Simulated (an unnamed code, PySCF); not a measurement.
# SiH2S at 13 levels of theory: results, times and hardware

SiH2S has 4 atoms, and is taken here with a charge of +1 and with spin multiplicity 2. A run at the CCSD(T)/def2-QZVPP level (200 basis functions) finished in 24 s in the unnamed code, on 4 threads of an Arm Neoverse V1.

Neighbour distances: Si–S 1.94 Å, Si–H 1.49 Å. Single points, computed with the unnamed code.

| Method | Basis | Energy (hartree) | Correlation energy (hartree) | Wall time | Hardware | Notes |
| --- | --- | --- | --- | --- | --- | --- |
| PBE | cc-pVDZ (46 functions) | −688.20744 | – | 1.4 s | 1 thread, AMD EPYC 7R13 (Zen 3) | unrestricted |
| r²SCAN | cc-pVDZ (46 functions) | −688.47459 | – | 3.5 s | 1 thread, AMD EPYC 7R13 (Zen 3) | unrestricted |
| HF | cc-pVDZ (46 functions) | −687.32066 | – | 1.0 s | 1 thread, AMD EPYC 7R13 (Zen 3) | unrestricted |
| B3LYP | cc-pVDZ (46 functions) | −688.56932 | – | 1.3 s | 1 thread, AMD EPYC 7R13 (Zen 3) | unrestricted |
| PBE0 | cc-pVDZ (46 functions) | −688.26815 | – | 1.2 s | 1 thread, AMD EPYC 7R13 (Zen 3) | unrestricted |
| ωB97M-V | cc-pVDZ (46 functions) | −688.48407 | – | 5.5 s | 1 thread, AMD EPYC 7R13 (Zen 3) | unrestricted |
| B2PLYP | cc-pVDZ (46 functions) | −688.26690 | – | 1.3 s | 1 thread, AMD EPYC 7R13 (Zen 3) | 10 frozen orbitals; unrestricted |
| RPA@PBE | cc-pVDZ (46 functions) | −687.66042 | −0.36966 | 2.5 s | 1 thread, AMD EPYC 7R13 (Zen 3) | 10 frozen orbitals; unrestricted |
| CCSD(T) | cc-pVDZ (46 functions) | −687.54733 | −0.22666 | 2.2 s | 1 thread, AMD EPYC 7R13 (Zen 3) | 10 frozen orbitals; unrestricted |
| CCSD(T) | def2-QZVPP (200 functions) | −687.67228 | −0.30615 | 24 s | 4 threads, Arm Neoverse V1 | 10 frozen orbitals; unrestricted |
| CCSDT(Q) | cc-pVDZ (46 functions) | −687.54914 | −0.22847 | 13 s | 1 thread, AMD EPYC 7R13 (Zen 3) | 10 frozen orbitals; unrestricted |
| CCSDTQ | cc-pVDZ (46 functions) | −687.54912 | −0.23286 | 66 s | 1 × NVIDIA H100 + 2 threads, AMD EPYC 7R13 (Zen 3) | 10 frozen orbitals; restricted open-shell |

No ratio to PBE/cc-pVDZ is drawn for the higher levels, because of different hardware or settings or searches for a lower state. CCSDT(Q)/cc-pVDZ lies 1.81 millihartree below CCSD(T)/cc-pVDZ.

Another geometry was used too. Neighbour distances: Si–S 2.03 Å, Si–H 1.48 Å. Single points, run with PySCF 2.14.0 (with in-house routines). Settings: unrestricted. Hardware for each run: 1 thread of an Arm Neoverse N1.

| Method | Basis | Energy (hartree) | Correlation energy (hartree) | Notes |
| --- | --- | --- | --- | --- |
| HF | ma-def2-TZVP (94 functions) | −687.35247 | – | density fitting |
| M06-2X | def2-TZVP (86 functions) | −688.51611 | – | density fitting |
| MP2 | ma-def2-TZVP (94 functions) | −687.58127 | −0.22878 | 10 frozen orbitals |
| CCSD(T) | ma-def2-TZVP (94 functions) | −687.63227 | −0.27978 | 10 frozen orbitals |

MP2/ma-def2-TZVP gives 82 % of the correlation energy of CCSD(T)/ma-def2-TZVP.

The CCSD(T)/def2-QZVPP run was launched with `dft run in.yaml --threads 4 --pin off --events-out ev --progress --plain --max-ram 9574MiB`.

Times are wall-clock times, each measured once on a host shared with other jobs, which makes it rough. Other jobs may have used the GPU too. The unnamed code was a development build of December 2026, and later builds may differ in speed. Unless noted, its times include a search for a lower state from other starts. Results belong to these settings; their convergence is not shown here.
